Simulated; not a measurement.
# Timings for Si24SO47: PBE, HSE06 and more

The system is a supercell of composition Si24SO47 with a charge of −1 per cell. A run at the HSE06 level (72 atoms, 1×1×1 k mesh) finished in 41 s, on one NVIDIA H100 GPU and 4 threads of an AMD EPYC 7R13 (Zen 3), building on an earlier run. Every run below took under a minute.

Cell: 72 atoms, edges of 10.042, 10.042 and 11.019 Å, angles of 90°, 90° and 120°, 13.36 Å³ per atom. Single points with forces, computed with an electronic-structure code. Settings: a 1×1×1 k mesh; spin-polarised; total moment held. Hardware for each run: one NVIDIA H100 GPU and 4 threads of an AMD EPYC 7R13 (Zen 3).

| Method | Basis | Gap (eV) | Largest force (eV/Å) | Net moment (μB) | Wall time | Notes |
| --- | --- | --- | --- | --- | --- | --- |
| PBE | PAW (an earlier set), 420 eV | 0.03 | 0.025 | 1.00 | 7.6 s | started from an earlier run |
| r²SCAN | PAW (an earlier set), 500 eV | 0.06 | 0.356 | 1.00 | 10 s |  |
| HSE06 | PAW (an earlier set), 420 eV | 0.25 | 0.430 | 1.00 | 41 s | started from an earlier run; also populations, field gradients and analysis of states |

No ratio to PBE is drawn for r²SCAN or HSE06, since the runs differ in settings. From PBE to HSE06 the gap goes from 0.03 to 0.25 eV. At one k point in this cell, the results of HSE06 may be off.

Each time is the wall time of a single run on a host shared with other jobs, which makes it rough. Other jobs may have used the GPU too. The times of the program are those of a development build of December 2026. With spin, its times can include a search for a lower state. Gaps lie between the cell's highest filled and lowest empty level on the k mesh. The 1×1×1 mesh is coarse, and a denser one would cost more. Results belong to these settings; their convergence is not shown here.
